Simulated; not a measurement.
InNH2OCl at 2 levels of theory: results, times and hardware

InNH2OCl (SMILES O[NH+]=[In-2][Cl]) has 6 atoms, and is taken here with a charge of −1 and with spin multiplicity 1. A run at the r²SCAN-D4/def2-SVPD level (118 basis functions) needed 2.7 s, on 2 threads of an Arm Neoverse V1. Every run below took under ten seconds.

Neighbour distances include: In–Cl 2.71 Å, In–N 2.22 Å, N–O 1.49 Å, O–H 0.97 Å. Single points, computed with an electronic-structure code. Hardware for each run: 2 threads of an Arm Neoverse V1.

Method     Basis                      Energy (hartree)  Wall time  Notes
r²SCAN-D4  def2-SVPD (118 functions)  −781.32517        2.7 s      no search from other starts; core potential
HF         STO-3G (48 functions)      −6266.09272       0.38 s

No ratio is drawn from the two times, since the runs differ in settings.

The r²SCAN-D4/def2-SVPD run was launched with:
    dft run input.yaml --threads 2 --pin off --max-ram 4350MiB --events-out events.jsonl --progress --plain --runs-dir runs

Times are wall-clock times, each measured once on a host shared with other jobs, which makes it rough. The times of the program are those of a development build of December 2026. Unless noted, its times include a search for a lower state from other starts. The results hold for the settings shown, and need not be converged.
